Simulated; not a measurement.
Pb2S at 6 levels of theory: results, times and hardware

Pb2S has 3 atoms, and is taken here with a charge of +1 and with spin multiplicity 2. A run at the CCSD(T)/def2-TZVPP level (142 basis functions) took 38 s, on 4 threads of an Arm Neoverse V1, building on an earlier run.

Neighbour distances: Pb–S 2.46 Å. Single points, run with an electronic-structure code. Settings: unrestricted; no search from other starts; core potential; started from an earlier run. Hardware for each run: 4 threads of an Arm Neoverse V1.

Method      Basis                       Energy (hartree)  Correlation energy (hartree)  Wall time  Notes
PBE-D4      def2-TZVP (137 functions)   −783.68990        –                             8.0 s      also forces
r²SCAN-D4   def2-TZVP (137 functions)   −783.93839        –                             27 s
B3LYP-D4    def2-TZVP (137 functions)   −783.94450        –                             12 s
PBE0-D4     def2-TZVP (137 functions)   −783.64613        –                             15 s
r²SCAN0-D4  def2-TZVP (137 functions)   −783.80846        –                             32 s
CCSD(T)     def2-TZVPP (142 functions)  −781.96750        −0.90266                      38 s       13 frozen orbitals

No ratio to PBE-D4/def2-TZVP is drawn for the higher levels, since the runs differ in settings. ⟨S²⟩ of the unrestricted determinant reaches 0.97, against 0.75 for a pure spin state.

The CCSD(T)/def2-TZVPP run was launched with:
    dft run in.yaml --threads 4 --pin off --events-out ev --progress --plain --max-ram 3916MiB

Each time is the wall time of a single run on a host shared with other jobs, which makes it rough. The times of the program are those of a development build of December 2026. The results hold for the settings shown, and need not be converged.
